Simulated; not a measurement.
# Timings for LiCuO2: PBE, HSE06 and more

The system is a crystal of composition LiCuO2. A run at the HSE06 level (8 atoms, 4×4×6 k mesh) finished in 2.2 min, on 4 threads of an Arm Neoverse V1.

Cell: 8 atoms, space group Pnnm, edges of 5.069, 5.264 and 2.706 Å, angles of 90°, 9.03 Å³ per atom. Single points with forces, stress and bands on a path, run with an electronic-structure code. Settings: no spin polarisation. Each run used 4 threads of an Arm Neoverse V1.

| Method | Basis | k mesh | Gap (eV) | Pressure (GPa) | Largest force (eV/Å) | Wall time | Notes |
| --- | --- | --- | --- | --- | --- | --- | --- |
| PBE | PAW, 420 eV | 6×6×10 | 0.50 | 6.8 | 0.348 | 8.2 s |  |
| r²SCAN | PAW, 500 eV | 6×6×10 | 0.74 | 0.0 | 0.006 | 13 s |  |
| HSE06 | PAW, 420 eV | 4×4×6 | 2.43 | −1.5 | 0.466 | 2.2 min | also fields on a grid |
| PBE0 | PAW, 420 eV | 4×4×6 | 3.20 | −1.7 | 0.485 | 2.3 min | also fields on a grid |

No ratio to PBE is drawn for r²SCAN, HSE06 or PBE0, since the runs differ in settings.

Starting cell: 8 atoms, space group Pnnm, edges of 5.157, 5.346 and 2.753 Å, angles of 90°, 9.49 Å³ per atom. Relaxation of cell and atoms, computed with an electronic-structure code. Settings: plane waves to 500 eV with PAW; a 4×4×8 k mesh; no spin polarisation. r²SCAN took 37 s on 4 threads of an Arm Neoverse V1. Result: relaxed volume 9.03 Å³/atom, gap 0.72 eV.

The HSE06 run was launched with `dft run input.yaml --threads 4 --pin off --max-ram 5529MiB --backend cpu --events-out ev --progress --plain --runs-dir out`.

Each time is the wall time of a single run on a host shared with other jobs, which makes it rough. The program was a development build of December 2026, and later builds may differ in speed. Gaps are read on the k mesh, which can miss the band edges. Results belong to these settings; their convergence is not shown here.
